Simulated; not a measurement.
# How long does r²SCAN take for C2H8FSi2?

C2H8FSi2 (SMILES C[SiH](F)C[SiH2+]) has 13 atoms, and is taken here with a charge of +1 and with spin multiplicity 1. A run at the r²SCAN-D4/def2-SVP level (118 basis functions) finished in 2.6 s, on 2 threads of an Arm Neoverse V1. Every run below took under ten seconds.

Neighbour distances: Si–F 1.62 Å, Si–C 1.85 to 1.98 Å, Si–H 1.45 to 1.46 Å, C–H 1.09 Å. Single points, run with an electronic-structure code. Each one ran with 2 threads of an Arm Neoverse V1.

| Method | Basis | Energy (hartree) | Wall time | Notes |
| --- | --- | --- | --- | --- |
| r²SCAN-D4 | def2-SVP (118 functions) | −759.15848 | 2.6 s | no search from other starts |
| HF | STO-3G (41 functions) | −748.56904 | 0.20 s |  |

No cost ratio is given, since the runs differ in settings.

The r²SCAN-D4/def2-SVP run was launched with `dft run input.yaml --threads 2 --pin off --max-ram 4350MiB --events-out events.jsonl --progress --plain --runs-dir runs`.

Times are wall-clock times, each measured once on a shared host, where other jobs can slow it. The program was a development build of December 2026, and later builds may differ in speed. Unless noted, its times include a search for a lower state from other starts. Results belong to these settings; their convergence is not shown here.
